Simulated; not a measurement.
# C2H7LiO2Sn: results and run times by method

C2H7LiO2Sn has 13 atoms, and is taken here as neutral and with spin multiplicity 1. A run at the r²SCAN-D4/def2-SVP level (126 basis functions) needed 7.8 s, on 2 threads of an Intel Xeon at 2.5 GHz (Skylake/Cascade Lake).

Neighbour distances include: Sn–O 2.44 Å, Li–Sn 3.15 Å, C–O 1.23 to 1.30 Å, C–C 1.49 Å. Single points, run with an electronic-structure code. Each run used 2 threads of an Intel Xeon at 2.5 GHz (Skylake/Cascade Lake).
- r²SCAN-D4 (def2-SVP, 126 functions; no search from other starts; core potential): 7.8 s; energy −452.41443 hartree
- HF (STO-3G, 59 functions): 2.8 s; energy −6197.11858 hartree

No cost ratio is given, since the runs differ in settings.

The r²SCAN-D4/def2-SVP run was launched with `dft run input.yaml --threads 2 --pin off --max-ram 4350MiB --events-out events.jsonl --progress --plain --runs-dir runs`.

Each time is the wall time of a single run on a shared host, where other jobs can slow it. The program was a development build of December 2026, and later builds may differ in speed. Unless noted, its times include a search for a lower state from other starts. The results hold for the settings shown, and need not be converged.
